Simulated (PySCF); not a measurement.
# C7H5N: results and run times by method

C7H5N (SMILES C=CC#CC=CC#N) has 13 atoms, and is taken here as neutral and with spin multiplicity 1. An NMR calculation at the PBE0/pcSseg-1 level (161 basis functions) finished in 28 s in PySCF, on 1 thread of an Arm Neoverse N1. Every run below took under five minutes.

Neighbour distances: C–N 1.15 Å, C–C 1.21 to 1.40 Å, C–H 1.08 Å. NMR calculations with field gradients and a triplet excitation, run with PySCF 2.14.0 (with in-house routines). Settings: density fitting. Hardware for each run: 1 thread of an Arm Neoverse N1.

| Method | Basis | Mean C shielding (ppm) | Mean H shielding (ppm) | HOMO–LUMO gap (eV) | Wall time |
| --- | --- | --- | --- | --- | --- |
| KT2 | 6-311+G(2d,p) (246 functions) | 80.0 | 25.78 | 2.79 | 75 s |
| PBE0 | pcSseg-1 (161 functions) | 64.6 | 25.43 | 4.50 | 28 s |

No cost ratio is given, since the runs differ in settings.

Times are wall-clock times, each measured once on a shared host, where other jobs can slow it. Results belong to these settings; their convergence is not shown here.
